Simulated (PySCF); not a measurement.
# The cost of calculations on NdOCl

NdOCl has 3 atoms, and is taken here as neutral and with spin multiplicity 1. A run at the CAM-B3LYP level (65 basis functions) needed 2.0 s in PySCF, on 2 threads of an Arm Neoverse V2, building on an earlier run.

Neighbour distances: Nd–Cl 2.58 Å, Nd–O 1.85 Å. Single points with forces, computed with PySCF 2.14.0. Settings: Nd lcecp-1-SVP with ECP49, O def2-SVP, Cl def2-SVP (65 functions); density fitting; 3 f electrons in the core, outside the multiplicity; started from an earlier run. Each one ran with 2 threads of an Arm Neoverse V2.

| Method | Energy (hartree) | HOMO–LUMO gap (eV) | Dipole (D) | Wall time |
| --- | --- | --- | --- | --- |
| CAM-B3LYP | −569.20495 | 6.73 | 7.67 | 2.0 s |
| TPSSh | −569.27386 | 3.87 | 7.39 | 1.9 s |

No ratio is drawn from the two times, because of a start from an earlier run.

The CAM-B3LYP run was launched with `OMP_NUM_THREADS=2 python run.py`.

Times are wall-clock times, each measured once on a shared host, where other jobs can slow it. Results belong to these settings; their convergence is not shown here.
